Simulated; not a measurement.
# What PBEsol and r²SCAN cost for Rb5K3Cl8

The system is a periodic cell of composition Rb5K3Cl8. A run at the r²SCAN level (64 atoms, 1×1×1 shifted k mesh) took 9.1 s, on one NVIDIA GB300 GPU and 8 threads of an Arm Neoverse V2. Every run below took under a minute.

Cell: 64 atoms, space group P1, edges of 12.874 Å, angles of 90°, 33.34 Å³ per atom. Single point with forces, populations and analysis of states, run with an electronic-structure code. Settings: plane waves to 500 eV with PAW; a 1×1×1 shifted k mesh; no spin polarisation; symmetry off. r²SCAN took 9.1 s on one NVIDIA GB300 GPU and 8 threads of an Arm Neoverse V2. Result: gap 6.15 eV, largest force 0.028 eV/Å.

Starting cell: 64 atoms, space group P1, edges of 12.863 Å, angles of 90°, 33.25 Å³ per atom. Relaxation of the atoms and part of the cell, run with an electronic-structure code. Further output: populations. Settings: plane waves to 420 eV with PAW; a 1×1×1 shifted k mesh; no spin polarisation; symmetry off. PBEsol took 11 s on one NVIDIA GB300 GPU and 8 threads of an Arm Neoverse V2. Result: relaxed volume 33.34 Å³/atom, gap 5.38 eV.

The r²SCAN run was launched with `dft run in.yaml --threads 8 --pin off --max-ram 118750MiB --runs-dir r --events-out ev --progress --plain --backend cuda --devices 0,`.

Times are wall-clock times, each measured once on a shared host, where other jobs can slow it. Other jobs may have used the GPU too. The times of the program are those of a development build of December 2026. Gaps are read on the k mesh, which can miss the band edges. Results belong to these settings; their convergence is not shown here.
